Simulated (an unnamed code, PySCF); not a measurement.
# Timings for C7H16O: LDA, CCSD(T) and more

C7H16O (SMILES CC(C)OC(C)(C)C) has 24 atoms, and is taken here as neutral and with spin multiplicity 1. A run at the CCSD(T)/def2-TZVPP level (472 basis functions) finished in 54 s in the unnamed code, on one NVIDIA H100 GPU and 4 threads of an AMD EPYC 7R13 (Zen 3).

Neighbour distances: C–O 1.42 to 1.43 Å, C–C 1.52 to 1.53 Å, C–H 1.09 to 1.10 Å. Single points, computed with the unnamed code. Each one ran with one NVIDIA H100 GPU and 4 threads of an AMD EPYC 7R13 (Zen 3).

| Method | Basis | Energy (hartree) | Correlation energy (hartree) | HOMO–LUMO gap (eV) | Dipole (D) | Wall time | Notes |
| --- | --- | --- | --- | --- | --- | --- | --- |
| LDA | def2-TZVPP (472 functions) | −348.57401 | – | 5.74 | – | 5.5 s |  |
| revPBE-D4 | def2-TZVPP (472 functions) | −351.68259 | – | 5.82 | – | 6.5 s |  |
| B97M-V | def2-TZVPP (472 functions) | −351.73186 | – | 6.38 | – | 6.0 s |  |
| r²SCAN-D4 | def2-TZVPP (472 functions) | −351.53396 | – | 6.77 | 1.15 | 6.0 s | also forces |
| HSE06-D4 | def2-TZVPP (472 functions) | −351.30928 | – | 7.35 | – | 6.0 s |  |
| PBE0-D4 | def2-TZVPP (472 functions) | −351.33195 | – | 8.12 | – | 3.7 s |  |
| ωB97X-V | def2-TZVPP (472 functions) | −351.64580 | – | 12.39 | – | 9.5 s |  |
| B2PLYP | def2-TZVPP (472 functions) | −351.41985 | – | – | – | 8.5 s | 8 frozen orbitals |
| MP2 | def2-QZVPP (936 functions) | −350.97580 | −1.57196 | – | – | 8.5 s | 8 frozen orbitals |
| RPA@PBE | def2-TZVPP (472 functions) | −351.75824 | −2.45131 | – | – | 9.0 s | 8 frozen orbitals |
| CCSD(T) | def2-TZVPP (472 functions) | −351.00377 | −1.61637 | – | – | 54 s | 8 frozen orbitals |

No ratio to LDA/def2-TZVPP is drawn for the higher levels, because of different settings or a GPU on a shared host.

Another geometry was used too. Neighbour distances: C–O 1.41 to 1.43 Å, C–C 1.52 to 1.53 Å, C–H 1.10 to 1.11 Å. NMR calculations, computed with PySCF 2.14.0 (with in-house routines). Settings: pcSseg-1 (216 functions); density fitting. Hardware for each run: 1 thread of an Arm Neoverse V2.

| Method | Mean C shielding (ppm) | Mean H shielding (ppm) | HOMO–LUMO gap (eV) | Notes |
| --- | --- | --- | --- | --- |
| BLYP | 132.9 | 30.00 | 5.94 |  |
| PBE0 | 144.5 | 29.93 | 8.54 | continuum solvent, chloroform |

The CCSD(T)/def2-TZVPP run was launched with `dft run in.yaml --threads 4 --pin off --events-out ev --progress --plain --max-ram 66560MiB --backend cuda --devices 0, --max-vram 37GiB`.

Each time is the wall time of a single run on a host shared with other jobs, which makes it rough. Other jobs may have used the GPU too. The unnamed code was a development build of December 2026, and later builds may differ in speed. Unless noted, its times include a search for a lower state from other starts. Results belong to these settings; their convergence is not shown here.
